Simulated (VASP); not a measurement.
# The cost of calculations on ErC

The system is a crystal of composition ErC. A run at the r²SCAN level (2 atoms, 12×12×12 k mesh) took 20 min in VASP, with 1 MPI rank on an AMD EPYC (Zen 5).

Cell: 2 atoms, space group Pm-3m, edges of 3.067 Å, angles of 90°, 14.42 Å³ per atom. Single points with populations, computed with VASP 6.6.1. Settings: a 12×12×12 k mesh; spin-polarised.

| Method | Basis | Gap (eV) | Pressure (GPa) | Net moment (μB) | Wall time | Hardware |
| --- | --- | --- | --- | --- | --- | --- |
| PBE | PAW (C, Er), 600 eV | none | −0.7 | 2.81 | 5.3 min | 1 MPI rank, Intel Xeon |
| r²SCAN | PAW (C, Er), 800 eV | none | −2.5 | 3.61 | 20 min | 1 MPI rank, AMD EPYC (Zen 5) |

No cost ratio is given, since the runs differ in hardware and settings. The time of r²SCAN includes a first step with PBE, which took 4.9 min.

Each step of the r²SCAN run was launched with `mpirun -np 1 vasp_std > vasp.out`.

Times are wall-clock times, each measured once on a host shared with other jobs, which makes it rough. Some runs may not have reached the lowest state. Results belong to these settings; their convergence is not shown here.
